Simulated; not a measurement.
# Timings for C3H13NO3SiTi: PBE, CCSD(T) and more

C3H13NO3SiTi has 22 atoms, and is taken here as neutral and with spin multiplicity 1. A run at the CCSD(T)/def2-TZVPP level finished in 57 s, on one NVIDIA H100 GPU and 4 threads of an AMD EPYC 7R13 (Zen 3). Every run below took under a minute.

Neighbour distances include: Ti–Si 3.24 Å, Ti–O 1.77 to 1.78 Å, Ti–N 1.90 Å, Si–N 1.74 Å. Single points, computed with an electronic-structure code. Settings: def2-TZVPP. Each run used one NVIDIA H100 GPU and 4 threads of an AMD EPYC 7R13 (Zen 3).

| Method | Energy (hartree) | Dipole (D) | Wall time | Notes |
| --- | --- | --- | --- | --- |
| PBE-D4 | −1541.08136 | 1.39 | 2.4 s | also forces |
| r²SCAN-D4 | −1541.64346 | 1.38 | 2.9 s | also forces |
| B3LYP-D4 | −1541.98419 | 1.31 | 2.8 s | also forces |
| PBE0-D4 | −1541.12814 | 1.31 | 2.9 s | also forces |
| ωB97M-V | −1541.64140 | 1.34 | 3.9 s | also forces |
| PBE-QIDH | −1540.85910 | – | 3.2 s |  |
| MP2 | −1539.92259 | – | 2.4 s |  |
| CCSD(T) | −1540.07384 | – | 57 s |  |

No ratio to PBE-D4 is drawn for the higher levels, because of different settings or a GPU on a shared host.

Times are wall-clock times, each measured once on a shared host, where other jobs can slow it. Other jobs may have used the GPU too. The program was a development build of December 2026, and later builds may differ in speed. Unless noted, its times include a search for a lower state from other starts. The results hold for the settings shown, and need not be converged.
